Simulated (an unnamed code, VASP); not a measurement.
# The cost of calculations on Cu2O4

The system is a sheet of composition Cu2O4. A run at the SCAN level (6 atoms, 4×6×1 k mesh) needed 15 min in VASP, with 2 MPI ranks on an AMD EPYC 9R45 (Zen 5).

Cell: 6 atoms, edges of 7.242, 3.621 and 23.800 Å, angles of 90°. Single point with forces, stress and populations, computed with the unnamed code. Settings: plane waves to 420 eV with PAW; a 4×6×1 k mesh; spin-polarised; PBE. Result: no gap, net moment 3.55 μB.

Another structure of this composition: 6 atoms, edges of 4.343, 2.825 and 20.138 Å, angles of 90°. Single point with forces, computed with VASP 6.6.1. Settings: plane waves to 580 eV with PAW (Cu, O); a 4×6×1 k mesh; no spin polarisation. SCAN took 15 min with 2 MPI ranks on an AMD EPYC 9R45 (Zen 5). Result: no gap, largest force 1.097 eV/Å.

The forces show that the atoms are well away from equilibrium.

The SCAN run was launched with `mpirun -np 2 vasp_std > vasp.out`.

Each time is the wall time of a single run on a host shared with other jobs, which makes it rough. Results belong to these settings; their convergence is not shown here.
